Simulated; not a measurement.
# GaH2O: results and run times by method

GaH2O has 4 atoms, and is taken here with a charge of −1 and with spin multiplicity 1. A run at the CCSD(T)/def2-TZVPPD level (128 basis functions) needed 10 s, on 2 threads of an Arm Neoverse V2. Every run below took under a minute.

Neighbour distances: Ga–O 1.91 Å, Ga–H 1.76 Å, O–H 0.96 Å. Single points, run with an electronic-structure code. Settings: def2-TZVPPD (128 functions). Each run used 2 threads of an Arm Neoverse V2.

| Method | Energy (hartree) | Correlation energy (hartree) | HOMO–LUMO gap (eV) | Wall time | Notes |
| --- | --- | --- | --- | --- | --- |
| PBE-D4 | −2000.97908 | – | – | 0.80 s |  |
| r²SCAN-D4 | −2001.29762 | – | – | 1.9 s |  |
| B3LYP-D4 | −2001.41068 | – | – | 1.4 s |  |
| PBE0-D4 | −2001.01105 | – | 3.76 | 0.95 s |  |
| ωB97M-V | −2001.21702 | – | – | 4.1 s |  |
| CCSD(T) | −1999.83191 | −0.51519 | – | 10 s | 10 frozen orbitals |

At the same numerical settings on the same kind of machine, ωB97M-V took about 2.1 times as long as r²SCAN-D4, and CCSD(T) about 5.3 times. No ratio to r²SCAN-D4 is drawn for PBE0-D4, because of a very short run. The highest filled level lies above zero in at least one run, where the extra charge is then held only by the finite basis.

The CCSD(T) run was launched with `dft run in.yaml --threads 2 --pin off --events-out ev --progress --plain --max-ram 4352MiB`.

Each time is the wall time of a single run on a host shared with other jobs, which makes it rough. The program was a development build of December 2026, and later builds may differ in speed. Unless noted, its times include a search for a lower state from other starts. Results belong to these settings; their convergence is not shown here.
